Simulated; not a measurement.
# Timings for C2H2BCl2F3O: PBE, CCSD(T) and more

C2H2BCl2F3O has 11 atoms, and is taken here with a charge of +1 and with spin multiplicity 2. A run at the CCSD(T)/def2-TZVPP level (329 basis functions) finished in 90 s, on one NVIDIA H100 GPU and 4 threads of an AMD EPYC 7R13 (Zen 3). Every run below took under five minutes.

Neighbour distances include: B–Cl 1.74 to 1.76 Å, C–F 1.33 to 1.34 Å, C–O 1.40 Å, B–O 1.34 Å. Single points, computed with an electronic-structure code. Settings: unrestricted. Each run used one NVIDIA H100 GPU and 4 threads of an AMD EPYC 7R13 (Zen 3).

| Method | Basis | Energy (hartree) | Correlation energy (hartree) | Wall time | Notes |
| --- | --- | --- | --- | --- | --- |
| PBE-D4 | def2-TZVPP (329 functions) | −1396.54336 | – | 11 s |  |
| r²SCAN-D4 | def2-TZVPP (329 functions) | −1397.12163 | – | 15 s |  |
| B3LYP-D4 | def2-TZVPP (329 functions) | −1397.42498 | – | 8.5 s |  |
| PBE0-D4 | def2-TZVPP (329 functions) | −1396.59945 | – | 14 s |  |
| ωB97M-V | def2-TZVPP (329 functions) | −1397.20248 | – | 14 s |  |
| B2PLYP | def2-TZVPP (329 functions) | −1396.81789 | – | 14 s | 17 frozen orbitals |
| MP2 | def2-QZVPP (599 functions) | −1395.66097 | −1.87910 | 31 s | 17 frozen orbitals |
| CCSD(T) | def2-TZVPP (329 functions) | −1395.58368 | −1.84789 | 90 s | 17 frozen orbitals |

No ratio to PBE-D4/def2-TZVPP is drawn for the higher levels, because of different settings or searches for a lower state.

The CCSD(T)/def2-TZVPP run was launched with `dft run in.yaml --threads 4 --pin off --events-out ev --progress --plain --max-ram 66560MiB --backend cuda --devices 0, --max-vram 37GiB`.

Each time is the wall time of a single run on a host shared with other jobs, which makes it rough. Other jobs may have used the GPU too. The times of the program are those of a development build of December 2026. Unless noted, its times include a search for a lower state from other starts. The results hold for the settings shown, and need not be converged.
